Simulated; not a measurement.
# Timings for C2H6AlB: PBE, CCSD(T) and more

C2H6AlB has 10 atoms, and is taken here as neutral and with spin multiplicity 1. A run at the CCSD(T)/def2-TZVPP level (219 basis functions) needed 97 s, on 2 threads of an Intel Xeon Platinum 8259CL (Cascade Lake). Every run below took under five minutes.

Neighbour distances include: Al–C 1.92 to 2.08 Å, Al–B 2.04 Å, B–C 1.39 to 1.50 Å, Al–H 1.57 Å. No bond of normal length joins C2H4AlB and H2, which come within 2.33 Å. Single points, run with an electronic-structure code. Settings: def2-TZVPP (219 functions). Each one ran with 2 threads of an Intel Xeon Platinum 8259CL (Cascade Lake).

| Method | Energy (hartree) | Correlation energy (hartree) | HOMO–LUMO gap (eV) | Wall time | Notes |
| --- | --- | --- | --- | --- | --- |
| PBE-D4 | −346.77347 | – | – | 4.6 s |  |
| r²SCAN-D4 | −346.96861 | – | – | 8.0 s |  |
| B3LYP-D4 | −347.10448 | – | – | 8.5 s |  |
| PBE0-D4 | −346.81224 | – | 5.79 | 8.5 s |  |
| ωB97M-V | −346.98175 | – | – | 19 s |  |
| CCSD(T) | −346.37239 | −0.59739 | – | 97 s | 8 frozen orbitals |

On like hardware and at like settings, r²SCAN-D4 took about 1.8 times as long as PBE-D4, ωB97M-V about 4.2 times and CCSD(T) about 21 times. No ratio to PBE-D4 is drawn for B3LYP-D4 or PBE0-D4, because of possibly different loads on the hosts.

The CCSD(T) run was launched with `dft run in.yaml --threads 2 --pin off --events-out ev --progress --plain --max-ram 4352MiB`.

Times are wall-clock times, each measured once on a host shared with other jobs, which makes it rough. The program was a development build of December 2026, and later builds may differ in speed. Unless noted, its times include a search for a lower state from other starts. The results hold for the settings shown, and need not be converged.
